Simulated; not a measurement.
# C3H6CuNS: results and run times by method

C3H6CuNS has 12 atoms, and is taken here as neutral and with spin multiplicity 1. A run at the CCSD(T)/def2-SVP level (135 basis functions) finished in 23 s, on 4 threads of an Arm Neoverse V1, building on an earlier run. Every run below took under a minute.

Neighbour distances include: Cu–S 2.23 Å, Cu–C 1.86 Å, C–S 1.81 Å, C–N 1.16 Å. Single points, computed with an electronic-structure code. Settings: no search from other starts. Each run used 4 threads of an Arm Neoverse V1.

| Method | Basis | Energy (hartree) | Correlation energy (hartree) | HOMO–LUMO gap (eV) | Dipole (D) | Wall time | Notes |
| --- | --- | --- | --- | --- | --- | --- | --- |
| LDA | def2-TZVP (242 functions) | −2205.82588 | – | 4.19 | – | 1.9 s | started from an earlier run |
| PBE-D4 | def2-TZVP (242 functions) | −2210.88193 | – | 4.11 | – | 3.1 s | started from an earlier run |
| r²SCAN-D4 | def2-TZVP (242 functions) | −2211.36772 | – | 4.44 | – | 6.5 s | started from an earlier run |
| HF | 6-31G (88 functions) | −2207.58657 | – | 12.10 | – | 0.65 s |  |
| B3LYP-D4 | 6-31G (88 functions) | −2211.07973 | – | 5.26 | – | 1.6 s |  |
| PBE0-D4 | def2-TZVP (242 functions) | −2210.91689 | – | 6.47 | 10.75 | 8.0 s | started from an earlier run; also forces |
| PBE-QIDH | def2-TZVP (242 functions) | −2210.50974 | – | – | – | 8.5 s | 18 frozen orbitals; started from an earlier run |
| MP2 | def2-TZVP (242 functions) | −2209.41806 | −1.31258 | – | – | 5.5 s | 18 frozen orbitals; started from an earlier run |
| RPA@PBE | def2-TZVP (242 functions) | −2209.94703 | −1.94263 | – | – | 8.0 s | 18 frozen orbitals; started from an earlier run |
| CCSD(T) | def2-SVP (135 functions) | −2208.62209 | −1.08331 | – | – | 23 s | 18 frozen orbitals; started from an earlier run |

No ratio to PBE-D4/def2-TZVP is drawn for the higher levels, because of different settings or a start from an earlier run.

Neighbour distances at the start include: Cu–S 2.28 Å, Cu–C 1.87 Å, C–S 1.82 Å, C–N 1.15 Å. Geometry optimisations, computed with an electronic-structure code. Settings: def2-SVP (135 functions); no search from other starts. Each one ran with 4 threads of an Arm Neoverse V1.

| Method | Energy (hartree) | HOMO–LUMO gap (eV) | Dipole (D) | Wall time |
| --- | --- | --- | --- | --- |
| r²SCAN-D4 | −2210.78237 | 4.48 | 10.36 | 14 s |
| PBE0-D4 | −2210.33787 | 6.65 | 10.56 | 13 s |

No cost ratio is given, because of possibly different numbers of steps.

The CCSD(T)/def2-SVP run was launched with `dft run in.yaml --threads 4 --pin off --events-out ev --progress --plain --max-ram 4787MiB`.

Times are wall-clock times, each measured once on a shared host, where other jobs can slow it. The program was a development build of December 2026, and later builds may differ in speed. Results belong to these settings; their convergence is not shown here.
